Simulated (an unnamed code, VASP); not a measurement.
# Cs2KMoF6: r²SCAN and PBE0

The system is a crystal of composition Cs2KMoF6. A run at the PBE0 level (10 atoms, 2×2×2 k mesh) took 21 min in VASP, with 1 MPI rank on an AMD EPYC 9R14 (Zen 4).

Starting cell: 10 atoms, space group Fm-3m, edges of 6.482 Å, angles of 60°, 19.26 Å³ per atom. Relaxation of cell and atoms, run with the unnamed code. Further output: DOS, Bader charges, populations and fields on a grid. Settings: plane waves to 500 eV with PAW; a 6×6×6 k mesh; no spin polarisation; started from an earlier run; r²SCAN. Result: relaxed volume 19.34 Å³/atom, no gap.

Another cell: 10 atoms, space group Fm-3m, edges of 6.702 Å, angles of 60°, 21.29 Å³ per atom. Single point with forces and stress, computed with VASP 6.6.1. Settings: plane waves to 520 eV with PAW (Cs_sv, F, K_sv, Mo_sv); a 2×2×2 k mesh; no spin polarisation. PBE0 (PRECFOCK = Fast) took 21 min with 1 MPI rank on an AMD EPYC 9R14 (Zen 4). Result: no gap, pressure −5.0 GPa, largest force 1.309 eV/Å.

The forces show that the atoms are well away from equilibrium. The time of PBE0 includes a first step with PBE, which took 32 s.

Each step of the PBE0 run was launched with `mpirun -np 1 vasp_std > vasp.out`.

Times are wall-clock times, each measured once on a host shared with other jobs, which makes it rough. The unnamed code was a development build of December 2026. The 2×2×2 mesh is coarse, and a denser one would cost more. The results hold for the settings shown, and need not be converged.
